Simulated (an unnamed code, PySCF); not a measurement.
# What TPSSh cost for B4NH5

B4NH5 has 10 atoms, and is taken here with a charge of −1 and with spin multiplicity 2. A run at the TPSSh-D3(BJ)/ma-def2-SVP level (115 basis functions) needed 36 s in PySCF, on 1 thread of an Arm Neoverse V1.

Neighbour distances: B–N 1.52 Å, B–B 1.67 to 1.85 Å, N–H 1.02 Å, B–H 1.20 Å. Single point, computed with PySCF 2.14.0 (with in-house routines). Settings: ma-def2-SVP (115 functions); unrestricted; density fitting. TPSSh-D3(BJ) took 36 s on 1 thread of an Arm Neoverse V1. Result: energy −157.09329 hartree.

The highest filled level lies above zero in at least one run, where the extra charge is then held only by the finite basis.

Another geometry was used too. Neighbour distances: B–N 1.51 Å, B–B 1.66 to 1.85 Å, N–H 1.01 Å, B–H 1.19 to 1.20 Å. Single point with forces, computed with the unnamed code. Settings: def2-SVPD (140 functions); unrestricted; no search from other starts; BLYP. Result: energy −156.93993 hartree.

Each time is the wall time of a single run on a shared host, where other jobs can slow it. The results hold for the settings shown, and need not be converged.
